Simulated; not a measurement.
What HF and r²SCAN cost for C3H11Si2

C3H11Si2 (SMILES CC[Si+](C)[SiH3]) has 16 atoms, and is taken here with a charge of +1 and with spin multiplicity 1. A run at the r²SCAN-D4/def2-SVP level (133 basis functions) needed 2.4 s, on 2 threads of an Arm Neoverse V2.

Neighbour distances include: Si–Si 2.37 Å, Si–C 1.89 to 1.90 Å, C–C 1.54 Å, Si–H 1.46 Å. Single points, run with an electronic-structure code. Hardware for each run: 2 threads of an Arm Neoverse V2.

Method     Basis                     Energy (hartree)  Wall time  Notes
r²SCAN-D4  def2-SVP (133 functions)  −699.23768        2.4 s      no search from other starts
HF         STO-3G (44 functions)     −689.69491        0.18 s

No cost ratio is given, since the runs differ in settings.

The r²SCAN-D4/def2-SVP run was launched with:
    dft run input.yaml --threads 2 --pin off --max-ram 4350MiB --events-out events.jsonl --progress --plain --runs-dir runs

Each time is the wall time of a single run on a shared host, where other jobs can slow it. The times of the program are those of a development build of December 2026. Unless noted, its times include a search for a lower state from other starts. Results belong to these settings; their convergence is not shown here.
